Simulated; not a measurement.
# C15BiO32 at 2 levels of theory: results, times and hardware

The system is a supercell of composition C15BiO32. A run at the r²SCAN level (48 atoms, 3×3×3 k mesh) needed 2.2 min, on 4 threads of an AMD EPYC 7R43 (Zen 3).

Starting cell: 48 atoms, edges of 7.032, 7.032 and 8.209 Å, angles of 90°, 8.46 Å³ per atom. Relaxation of the atoms, run with an electronic-structure code. Further output: populations and field gradients. Settings: plane waves to 420 eV with PAW; a 3×3×3 k mesh; spin-polarised. PBE took 4.8 min on 4 threads of an AMD EPYC 7R43 (Zen 3). Result: gap 0.77 eV, net moment 1.00 μB.

Cell: 48 atoms, edges of 7.032, 7.032 and 8.209 Å, angles of 90°, 8.46 Å³ per atom. Its atoms' positions may differ from those above. Single point with forces, stress, populations, fields on a grid and field gradients, computed with an electronic-structure code. Settings: plane waves to 500 eV with PAW; a 3×3×3 k mesh; spin-polarised. r²SCAN took 2.2 min on 4 threads of an AMD EPYC 7R43 (Zen 3). Result: gap 1.38 eV, pressure 28.0 GPa, largest force 1.002 eV/Å, net moment 1.00 μB.

The forces show that the atoms are well away from equilibrium.

The r²SCAN run was launched with `dft run input.yaml --threads 4 --pin off --max-ram 8192MiB --backend cpu --events-out ev --progress --plain --runs-dir out`.

Times are wall-clock times, each measured once on a shared host, where other jobs can slow it. The program was a development build of December 2026, and later builds may differ in speed. With spin, its times can include a search for a lower state. Gaps lie between the cell's highest filled and lowest empty level on the k mesh. The results hold for the settings shown, and need not be converged.
